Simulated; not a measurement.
# The cost of calculations on B7N7H20

B7N7H20 has 34 atoms, and is taken here with a charge of +1 and with spin multiplicity 2. A run at the PBE0-D4/def2-TZVP level (554 basis functions) finished in 13 s, on one NVIDIA H100 GPU and 2 threads of an AMD EPYC 7R13 (Zen 3).

Neighbour distances: B–N 1.55 to 1.65 Å, N–H 1.03 Å, B–H 1.22 to 1.23 Å. Single points, run with an electronic-structure code. Settings: def2-TZVP (554 functions); unrestricted; no search from other starts; density fitting. Hardware for each run: one NVIDIA H100 GPU and 2 threads of an AMD EPYC 7R13 (Zen 3).
- PBE-D4 (started from an earlier run): 13 s; energy −568.89343 hartree
- PBE0-D4: 13 s; energy −568.96410 hartree

No ratio is drawn from the two times, since the runs differ in settings.

The PBE0-D4 run was launched with `dft run in.yaml --threads 2 --pin off --events-out ev --progress --plain --max-ram 32768MiB --backend cuda --devices 0, --max-vram 18GiB`.

Times are wall-clock times, each measured once on a host shared with other jobs, which makes it rough. Other jobs may have used the GPU too. The program was a development build of December 2026, and later builds may differ in speed. Results belong to these settings; their convergence is not shown here.
